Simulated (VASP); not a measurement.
# Timings for W4B: PBEsol and r²SCAN

The system is a slab of composition W4B. A run at the r²SCAN level (5 atoms, 12×12×1 k mesh) took 12 min in VASP, with 1 MPI rank on an Intel Xeon.

Cell: 5 atoms, edges of 2.841, 2.841 and 25.958 Å, angles of 90°, 90° and 120°. Single point with forces and stress, run with VASP 6.6.1. Settings: plane waves to 460 eV with PAW (B, W_sv); a 12×12×1 k mesh; no spin polarisation. r²SCAN took 12 min with 1 MPI rank on an Intel Xeon. Result: no gap, largest force 0.166 eV/Å.

The time of r²SCAN includes a first step with PBE, which took 3.6 min.

Another structure of this composition: 5 atoms, edges of 2.732, 2.732 and 25.691 Å, angles of 90°, 90° and 109.5°. Single point with forces and stress, computed with VASP 6.6.1. Settings: plane waves to 520 eV with PAW (B, W_sv); an 11×11×1 k mesh; no spin polarisation. PBEsol took 9.9 min with 1 MPI rank on an AMD EPYC (Zen 5). Result: no gap, largest force 0.777 eV/Å.

The forces show that the atoms are well away from equilibrium.

Each step of the r²SCAN run was launched with `mpirun -np 1 vasp_std > vasp.out`.

Times are wall-clock times, each measured once on a shared host, where other jobs can slow it. Results belong to these settings; their convergence is not shown here.
